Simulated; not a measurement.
# C2H4N at 6 levels of theory: results, times and hardware

C2H4N has 7 atoms, and is taken here with a charge of −1 and with spin multiplicity 1. A run at the CCSD(T)/def2-TZVPPD level (179 basis functions) needed 44 s, on 2 threads of an Arm Neoverse V1. Every run below took under a minute.

Neighbour distances: C–N 1.47 to 1.54 Å, C–C 1.50 Å, N–H 1.02 Å, C–H 1.09 to 1.11 Å. Single points, run with an electronic-structure code. Settings: def2-TZVPPD (179 functions). Each one ran with 2 threads of an Arm Neoverse V1.

| Method | Energy (hartree) | Correlation energy (hartree) | HOMO–LUMO gap (eV) | Wall time | Notes |
| --- | --- | --- | --- | --- | --- |
| PBE-D4 | −133.14096 | – | – | 2.1 s |  |
| r²SCAN-D4 | −133.22355 | – | – | 4.0 s |  |
| B3LYP-D4 | −133.31593 | – | – | 3.5 s |  |
| PBE0-D4 | −133.14608 | – | 3.23 | 2.9 s |  |
| ωB97M-V | −133.24373 | – | – | 8.5 s |  |
| CCSD(T) | −133.02419 | −0.61530 | – | 44 s | 3 frozen orbitals |

With matching settings and hardware, r²SCAN-D4 took about 2.0 times as long as PBE-D4, ωB97M-V about 4.1 times and CCSD(T) about 21 times. The highest filled level lies above zero in at least one run, where the extra charge is then held only by the finite basis.

The CCSD(T) run was launched with `dft run in.yaml --threads 2 --pin off --events-out ev --progress --plain --max-ram 4352MiB`.

Each time is the wall time of a single run on a shared host, where other jobs can slow it. The times of the program are those of a development build of December 2026. Unless noted, its times include a search for a lower state from other starts. Results belong to these settings; their convergence is not shown here.
